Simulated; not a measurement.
# What PBEsol and HSE06 cost for Ge3Si5

The system is a periodic cell of composition Ge3Si5. A run at the HSE06 level (64 atoms, 1×1×1 k mesh) took 4.5 min, on 7 threads of an Arm Neoverse V2.

Cell: 64 atoms, space group P1, edges of 11.027 Å, angles of 90°, 20.95 Å³ per atom. Single point with forces, populations and analysis of states, computed with an electronic-structure code. Settings: plane waves to 420 eV with PAW; a 1×1×1 k mesh; no spin polarisation. HSE06 took 4.5 min on 7 threads of an Arm Neoverse V2. Result: gap 1.16 eV, largest force 0.135 eV/Å.

Starting cell: 64 atoms, space group P1, edges of 11.050 Å, angles of 90°, 21.08 Å³ per atom. Relaxation of the atoms and part of the cell, run with an electronic-structure code. Further output: populations. Settings: plane waves to 420 eV with PAW; a 1×1×1 shifted k mesh; no spin polarisation; symmetry off. PBEsol took 69 s on 7 threads of an Arm Neoverse V2. Result: relaxed volume 20.95 Å³/atom, gap 1.02 eV.

Each time is the wall time of a single run on a shared host, where other jobs can slow it. The times of the program are those of a development build of December 2026. Gaps are read on the k mesh, which can miss the band edges. The results hold for the settings shown, and need not be converged.
